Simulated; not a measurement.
# Timings for SiH2SOF2: PBE, CCSD(T) and more

SiH2SOF2 has 7 atoms, and is taken here as neutral and with spin multiplicity 1. A run at the CCSD(T)/def2-TZVPP level (205 basis functions) took 2.2 min, on 4 threads of an AMD EPYC. Every run below took under five minutes.

Neighbour distances include: Si–S 2.10 Å, Si–F 1.58 Å, Si–O 1.62 Å, S–H 1.34 Å. The geometry need not be a minimum. Single points, run with an electronic-structure code. Each run used 4 threads of an AMD EPYC.

| Method | Basis | Energy (hartree) | Correlation energy (hartree) | HOMO–LUMO gap (eV) | Wall time | Notes |
| --- | --- | --- | --- | --- | --- | --- |
| LDA | def2-TZVPP (205 functions) | −959.85010 | – | – | 2.3 s |  |
| PBE-D4 | def2-TZVPP (205 functions) | −963.59321 | – | – | 3.7 s |  |
| B97M-V | def2-TZVPP (205 functions) | −963.91032 | – | – | 12 s |  |
| r²SCAN-D4 | def2-TZVPP (205 functions) | −964.01475 | – | – | 6.5 s |  |
| HF | STO-3G (35 functions) | −949.93995 | – | – | 0.68 s |  |
| B3LYP-D4 | def2-TZVPP (205 functions) | −964.22463 | – | – | 5.5 s |  |
| PBE0-D4 | def2-TZVPP (205 functions) | −963.65317 | – | 8.33 | 6.0 s |  |
| ωB97M-V | def2-TZVPP (205 functions) | −964.07609 | – | – | 13 s |  |
| B2PLYP | def2-TZVPP (205 functions) | −963.78693 | – | – | 9.0 s | 13 frozen orbitals |
| MP2 | def2-QZVPP (371 functions) | −962.91572 | −1.12007 | – | 30 s | 13 frozen orbitals |
| RPA@PBE | def2-TZVPP (205 functions) | −963.27202 | −1.57661 | – | 8.5 s | 13 frozen orbitals |
| CCSD(T) | def2-TZVPP (205 functions) | −962.84376 | −1.08258 | – | 2.2 min | 13 frozen orbitals |

With matching settings and hardware, B2PLYP/def2-TZVPP took about 2.4 times as long as PBE-D4/def2-TZVPP, RPA@PBE/def2-TZVPP about 2.3 times and CCSD(T)/def2-TZVPP about 36 times. No ratio to PBE-D4/def2-TZVPP is drawn for MP2/def2-QZVPP, since the runs differ in settings.

The CCSD(T)/def2-TZVPP run was launched with `dft run in.yaml --threads 4 --pin off --events-out ev --progress --plain --max-ram 9574MiB`.

Times are wall-clock times, each measured once on a shared host, where other jobs can slow it. The program was a development build of December 2026, and later builds may differ in speed. Unless noted, its times include a search for a lower state from other starts. The results hold for the settings shown, and need not be converged.
